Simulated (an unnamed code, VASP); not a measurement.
# NaHgBr3: results and run times by method

The system is a crystal of composition NaHgBr3. A run at the HSE06 level (5 atoms, 2×2×2 k mesh) needed 24 s in the unnamed code, on 4 threads of an Arm Neoverse V1.

Cell: 5 atoms, space group Pm-3m, edges of 5.531 Å, angles of 90°, 33.84 Å³ per atom. Single points with forces and stress, run with the unnamed code. Settings: no spin polarisation. Each one ran with 4 threads of an Arm Neoverse V1.

| Method | Basis | k mesh | Gap (eV) | Pressure (GPa) | Wall time | Notes |
| --- | --- | --- | --- | --- | --- | --- |
| r²SCAN | PAW, 500 eV | 4×4×4 | none | 0.0 | 3.0 s |  |
| HSE06 | PAW, 420 eV | 2×2×2 | none | 0.0 | 24 s | also fields on a grid |

No cost ratio is given, since the runs differ in settings.

Starting cell: 5 atoms, space group Pm-3m, edges of 5.476 Å, angles of 90°, 32.84 Å³ per atom. Relaxation of cell and atoms, run with the unnamed code. Further output: fields on a grid. Settings: plane waves to 500 eV with PAW; a 4×4×4 k mesh; no spin polarisation. r²SCAN+rVV10 took 28 s on 2 threads of an Arm Neoverse V1. Result: relaxed volume 33.17 Å³/atom, no gap.

The cell is the same as at the start just above. Single point, computed with VASP 6.6.1. Settings: plane waves to 500 eV with PAW (Br, Hg, Na_pv); a 4×4×4 k mesh; no spin polarisation. PBEsol result: no gap, pressure 0.2 GPa.

The HSE06 run was launched with `dft run input.yaml --threads 4 --pin off --max-ram 4608MiB --backend cpu --events-out ev --progress --plain --runs-dir out`.

Each time is the wall time of a single run on a shared host, where other jobs can slow it. The unnamed code was a development build of December 2026, and later builds may differ in speed. The 2×2×2 mesh is coarse, and a denser one would cost more. The results hold for the settings shown, and need not be converged.
